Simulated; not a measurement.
# What BLYP and CCSD(T) cost for SnSi2Cl2F6

SnSi2Cl2F6 (SMILES F[Si](F)(F)[Sn]([Cl])([Cl])[Si](F)(F)F) has 11 atoms, and is taken here as neutral and with spin multiplicity 1. A run at the CCSD(T)/def2-TZVPP level (404 basis functions) took 47 s, on one NVIDIA H100 GPU and 4 threads of an AMD EPYC 7R13 (Zen 3). Every run below took under a minute.

Neighbour distances: Sn–Cl 2.32 Å, Sn–Si 2.57 Å, Si–F 1.57 Å. Single points, run with an electronic-structure code. Settings: core potential. Each run used one NVIDIA H100 GPU and 4 threads of an AMD EPYC 7R13 (Zen 3).

| Method | Basis | Energy (hartree) | Correlation energy (hartree) | HOMO–LUMO gap (eV) | Dipole (D) | Wall time | Notes |
| --- | --- | --- | --- | --- | --- | --- | --- |
| BLYP-D4 | def2-TZVPP (404 functions) | −2313.53216 | – | 4.54 | – | 3.1 s |  |
| revPBE-D4 | def2-TZVPP (404 functions) | −2313.16114 | – | 4.64 | – | 2.2 s |  |
| B97M-V | def2-TZVPP (404 functions) | −2313.00337 | – | 5.22 | – | 4.3 s |  |
| r²SCAN-D4 | def2-TZVPP (404 functions) | −2313.34279 | – | 5.10 | 1.31 | 3.5 s | also forces |
| BHLYP-D4 | def2-TZVPP (404 functions) | −2313.35280 | – | 8.72 | – | 5.5 s |  |
| HSE06-D4 | def2-TZVPP (404 functions) | −2312.45505 | – | 5.92 | – | 5.5 s |  |
| PBE0-D4 | def2-TZVPP (404 functions) | −2312.50840 | – | 6.68 | – | 4.3 s |  |
| B2PLYP | def2-TZVPP (404 functions) | −2312.59682 | – | – | – | 6.5 s | 30 frozen orbitals |
| MP2 | def2-QZVPP (704 functions) | −2310.60477 | −2.80741 | – | – | 6.5 s | 30 frozen orbitals |
| RPA@PBE | def2-TZVPP (404 functions) | −2311.13499 | −3.57296 | – | – | 4.6 s | 30 frozen orbitals |
| CCSD(T) | def2-TZVPP (404 functions) | −2310.21252 | −2.49165 | – | – | 47 s | 30 frozen orbitals |

No ratio to BLYP-D4/def2-TZVPP is drawn for the higher levels, because of different settings or a GPU on a shared host.

The CCSD(T)/def2-TZVPP run was launched with `dft run in.yaml --threads 4 --pin off --events-out ev --progress --plain --max-ram 46080MiB --backend cuda --devices 0, --max-vram 37GiB`.

Times are wall-clock times, each measured once on a host shared with other jobs, which makes it rough. Other jobs may have used the GPU too. The program was a development build of December 2026, and later builds may differ in speed. Unless noted, its times include a search for a lower state from other starts. Results belong to these settings; their convergence is not shown here.
